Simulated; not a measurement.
# SrAl: results and run times by method

The system is a crystal of composition SrAl. A run at the r²SCAN level (2 atoms, 8×8×8 k mesh) took 1.7 s, on 2 threads of an Intel Xeon 6975P-C (Granite Rapids). Every run below took under a minute.

Cell: 2 atoms, space group Pm-3m, edges of 3.950 Å, angles of 90°, 30.82 Å³ per atom. Single points with forces and stress, computed with an electronic-structure code. Settings: no spin polarisation. Hardware for each run: 2 threads of an Intel Xeon 6975P-C (Granite Rapids).

| Method | Basis | k mesh | Gap (eV) | Pressure (GPa) | Wall time |
| --- | --- | --- | --- | --- | --- |
| PBE | PAW, 420 eV | 6×6×6 | none | 0.0 | 0.39 s |
| r²SCAN | PAW, 500 eV | 8×8×8 | none | 0.0 | 1.7 s |

No ratio is drawn from the two times, since the runs differ in settings.

Starting cell: 2 atoms, space group Pm-3m, edges of 3.866 Å, angles of 90°, 28.89 Å³ per atom. Relaxation of cell and atoms, computed with an electronic-structure code. Settings: plane waves to 500 eV with PAW; a 12×12×12 k mesh; no spin polarisation. r²SCAN took 23 s on 1 thread of an AMD EPYC 7R43 (Zen 3). Result: relaxed volume 30.75 Å³/atom, no gap.

The r²SCAN (single point) run was launched with `dft run input.yaml --threads 2 --pin off --max-ram 2662MiB --backend cpu --events-out ev --progress --plain --runs-dir out`.

Each time is the wall time of a single run on a shared host, where other jobs can slow it. The program was a development build of December 2026, and later builds may differ in speed. The results hold for the settings shown, and need not be converged.
